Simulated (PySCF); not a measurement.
# What BP86 and B3LYP cost for C3H3F3Ge

C3H3F3Ge has 10 atoms, and is taken here as neutral and with spin multiplicity 1. An NMR calculation at the B3LYP/pcSseg-1 level (158 basis functions) took 17 s in PySCF, on 1 thread of an Arm Neoverse V1. Every run below took under a minute.

Neighbour distances include: Ge–F 1.74 Å, Ge–C 1.93 to 2.38 Å, C–F 1.32 Å, C–C 1.35 to 1.50 Å. NMR calculations, run with PySCF 2.14.0 (with in-house routines). Settings: pcSseg-1 (158 functions); density fitting. Each run used 1 thread of an Arm Neoverse V1.
- BP86: 24 s; mean C shielding 70.8 ppm, mean H shielding 27.78 ppm, HOMO–LUMO gap 5.04 eV
- OPBE: 24 s; mean C shielding 82.7 ppm, mean H shielding 27.85 ppm, HOMO–LUMO gap 5.16 eV
- B3LYP: 17 s; mean C shielding 69.0 ppm, mean H shielding 28.03 ppm, HOMO–LUMO gap 6.78 eV
- BHandHLYP: 17 s; mean C shielding 75.0 ppm, mean H shielding 28.17 ppm, HOMO–LUMO gap 9.42 eV
- WP04: 18 s; mean C shielding 61.0 ppm, mean H shielding 28.33 ppm, HOMO–LUMO gap 6.30 eV

With matching settings and hardware, B3LYP took about 0.73 times as long as BP86. A ratio under one can come from fewer iterations or a quieter host.

Each time is the wall time of a single run on a host shared with other jobs, which makes it rough. The results hold for the settings shown, and need not be converged.
